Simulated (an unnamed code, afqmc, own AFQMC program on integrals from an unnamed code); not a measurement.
# The cost of calculations on PdSiH2

PdSiH2 has 4 atoms, and is taken here as neutral and with spin multiplicity 3, which need not be its ground state. A run at the CCSD(T)/def2-QZVPP level (218 basis functions) needed 27 s in the unnamed code, on one NVIDIA H100 GPU and 1 thread of an AMD EPYC 7R13 (Zen 3).

Neighbour distances: Pd–Si 2.24 Å, Si–H 1.50 Å. Single points, run with the unnamed code. Settings: unrestricted; core potential.

| Method | Basis | Energy (hartree) | Correlation energy (hartree) | Wall time | Hardware | Notes |
| --- | --- | --- | --- | --- | --- | --- |
| PBE | def2-TZVP (89 functions) | −418.42335 | – | 13 s | 1 thread, AMD EPYC 7R13 (Zen 3) |  |
| r²SCAN | def2-TZVP (89 functions) | −418.56845 | – | 24 s | 1 thread, AMD EPYC 7R13 (Zen 3) |  |
| B3LYP | def2-TZVP (89 functions) | −418.62062 | – | 4.6 s | 1 thread, AMD EPYC 7R13 (Zen 3) |  |
| PBE0 | def2-TZVP (89 functions) | −418.41712 | – | 4.1 s | 1 thread, AMD EPYC 7R13 (Zen 3) |  |
| ωB97M-V | def2-TZVP (89 functions) | −418.43778 | – | 18 s | 1 thread, AMD EPYC 7R13 (Zen 3) |  |
| B2PLYP | def2-TZVP (89 functions) | −418.21702 | – | 22 s | 1 thread, AMD EPYC 7R13 (Zen 3) | 9 frozen orbitals |
| CCSD(T) | def2-TZVPP (126 functions) | −417.59666 | −0.49376 | 21 s | 1 × NVIDIA H100 + 1 thread, AMD EPYC 7R13 (Zen 3) | 9 frozen orbitals |
| CCSD(T) | def2-QZVPP (218 functions) | −417.64392 | −0.53015 | 27 s | 1 × NVIDIA H100 + 1 thread, AMD EPYC 7R13 (Zen 3) | 9 frozen orbitals |
| CCSDT(Q) | def2-SVP (59 functions) | −417.31605 | −0.34740 | 41 s | 1 × NVIDIA H100 + 1 thread, AMD EPYC 7R13 (Zen 3) | 9 frozen orbitals |

No ratio to PBE/def2-TZVP is drawn for the higher levels, because of different hardware or settings or searches for a lower state. The T1 diagnostic reaches 0.052, so coupled cluster is less dependable here than usual.

The geometry is the same as above. Single point, run with afqmc (an in-house AFQMC program). Settings: def2-SVP (59 functions); unrestricted; 16 correlated electrons; integrals made beforehand; AFQMC/HF (phaseless, with the HF trial state; statistical error 1.16 millihartree) on one NVIDIA H100 GPU and 2 threads of an AMD EPYC 7R13 (Zen 3). Result: energy −417.31186 hartree.

The CCSD(T)/def2-QZVPP run was launched with `dft run in.yaml --threads 1 --pin off --events-out ev --progress --plain --max-ram 24576MiB --backend cuda --devices 0, --max-vram 18GiB`.

Each time is the wall time of a single run on a shared host, where other jobs can slow it. Other jobs may have used the GPU too. The unnamed code was a development build of December 2026, and later builds may differ in speed. Unless noted, its times include a search for a lower state from other starts. Results belong to these settings; their convergence is not shown here.
